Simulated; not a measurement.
# The cost of calculations on KSiNH3F

KSiNH3F has 7 atoms, and is taken here as neutral and with spin multiplicity 1. A run at the r²SCAN-D4/def2-SVP level (85 basis functions) needed 3.3 s, on 2 threads of an Intel Xeon at 2.5 GHz (Skylake/Cascade Lake). Every run below took under ten seconds.

Neighbour distances include: K–Si 3.91 Å, K–F 2.00 Å, K–N 2.68 Å, Si–N 1.62 Å. Single points, run with an electronic-structure code. Hardware for each run: 2 threads of an Intel Xeon at 2.5 GHz (Skylake/Cascade Lake).
- r²SCAN-D4 (def2-SVP, 85 functions; no search from other starts): 3.3 s; energy −1045.37543 hartree
- HF (STO-3G, 35 functions): 0.57 s; energy −1032.02716 hartree

No ratio is drawn from the two times, since the runs differ in settings.

The r²SCAN-D4/def2-SVP run was launched with `dft run input.yaml --threads 2 --pin off --max-ram 4350MiB --events-out events.jsonl --progress --plain --runs-dir runs`.

Times are wall-clock times, each measured once on a shared host, where other jobs can slow it. The program was a development build of December 2026, and later builds may differ in speed. Unless noted, its times include a search for a lower state from other starts. The results hold for the settings shown, and need not be converged.
